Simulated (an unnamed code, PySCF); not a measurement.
# C5H7BO3: results and run times by method

C5H7BO3 (SMILES O=C1C=CCC1B(O)O) has 16 atoms, and is taken here as neutral and with spin multiplicity 1. A run at the CCSD(T)/def2-SVP level (161 basis functions) took 77 s in the unnamed code, on 4 threads of an Arm Neoverse V1.

Neighbour distances include: C–O 1.22 Å, B–O 1.35 to 1.36 Å, C–C 1.35 to 1.54 Å, B–C 1.60 Å. Single points, run with the unnamed code. Hardware for each run: 4 threads of an Arm Neoverse V1.

| Method | Basis | Energy (hartree) | Correlation energy (hartree) | HOMO–LUMO gap (eV) | Dipole (D) | Wall time | Notes |
| --- | --- | --- | --- | --- | --- | --- | --- |
| PBE0 | def2-SVPD (245 functions) | −444.58656 | – | 5.91 | 3.21 | 9.3 s | also forces |
| MP2 | def2-TZVPP (377 functions) | −444.58320 | −1.59548 | – | – | 15 s | 9 frozen orbitals |
| CCSD(T) | def2-SVP (161 functions) | −443.85827 | −1.38399 | – | – | 77 s | 9 frozen orbitals |

No ratio to PBE0/def2-SVPD is drawn for MP2/def2-TZVPP or CCSD(T)/def2-SVP, since the runs differ in settings.

Another geometry was used too. Neighbour distances include: C–O 1.21 Å, B–O 1.36 Å, C–C 1.34 to 1.53 Å, B–C 1.60 Å. Single point, run with PySCF 2.14.0 (with in-house routines). Settings: def2-SVP (161 functions); density fitting; OLYP. Result: energy −444.90125 hartree, HOMO–LUMO gap 3.40 eV, dipole 2.44 D.

Another geometry was used too. Neighbour distances include: C–O 1.21 Å, B–O 1.35 Å, C–C 1.33 to 1.54 Å, B–C 1.61 Å. Single point, computed with the unnamed code. Settings: def2-SVP (161 functions); no search from other starts. r²SCAN-D4 took 2.4 s on 4 threads of an Arm Neoverse V1. Result: energy −444.79747 hartree.

The CCSD(T)/def2-SVP run was launched with `dft run input.yaml --threads 4 --pin off --max-ram 7830MiB --events-out events.jsonl --progress --plain --runs-dir runs`.

Each time is the wall time of a single run on a shared host, where other jobs can slow it. The times of the unnamed code are those of a development build of December 2026. Unless noted, its times include a search for a lower state from other starts. Results belong to these settings; their convergence is not shown here.
